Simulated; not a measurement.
# What PBE and CCSD(T) cost for C2H6FNSi

C2H6FNSi (SMILES C[Si]1(F)CN1) has 11 atoms, and is taken here as neutral and with spin multiplicity 1. A run at the CCSD(T)/def2-TZVPP level (250 basis functions) needed 2.0 min, on 4 threads of an Arm Neoverse V2. Every run below took under five minutes.

Neighbour distances include: Si–F 1.59 Å, Si–N 1.68 Å, Si–C 1.82 to 1.85 Å, C–N 1.51 Å. Single points, computed with an electronic-structure code. Each run used 4 threads of an Arm Neoverse V2.

| Method | Basis | Energy (hartree) | Correlation energy (hartree) | HOMO–LUMO gap (eV) | Dipole (D) | Wall time | Notes |
| --- | --- | --- | --- | --- | --- | --- | --- |
| PBE-D4 | def2-TZVPP (250 functions) | −523.65930 | – | 5.41 | 2.57 | 2.0 s | also forces |
| r²SCAN-D4 | def2-TZVPP (250 functions) | −523.92996 | – | 6.26 | 2.62 | 3.9 s | also forces |
| B3LYP-D4 | def2-TZVPP (250 functions) | −524.10974 | – | 7.04 | 2.66 | 3.5 s | also forces |
| PBE0-D4 | def2-TZVPP (250 functions) | −523.70154 | – | 7.61 | – | 2.2 s |  |
| ωB97X-V | def2-TZVPP (250 functions) | −523.95346 | – | 11.94 | – | 6.0 s |  |
| B2PLYP | def2-TZVPP (250 functions) | −523.78282 | – | – | – | 4.1 s | 9 frozen orbitals |
| MP2 | def2-QZVPP (478 functions) | −523.21800 | −0.98875 | – | – | 17 s | 9 frozen orbitals |
| CCSD(T) | def2-TZVPP (250 functions) | −523.19620 | −0.98757 | – | – | 2.0 min | 9 frozen orbitals |

On like hardware and at like settings, r²SCAN-D4/def2-TZVPP took about 1.9 times as long as PBE-D4/def2-TZVPP, and B3LYP-D4/def2-TZVPP about 1.7 times. No ratio to PBE-D4/def2-TZVPP is drawn for the other higher levels, since the runs differ in settings.

The CCSD(T)/def2-TZVPP run was launched with `dft run in.yaml --threads 4 --pin off --events-out ev --progress --plain --max-ram 10444MiB`.

Each time is the wall time of a single run on a host shared with other jobs, which makes it rough. The program was a development build of December 2026, and later builds may differ in speed. Unless noted, its times include a search for a lower state from other starts. The results hold for the settings shown, and need not be converged.
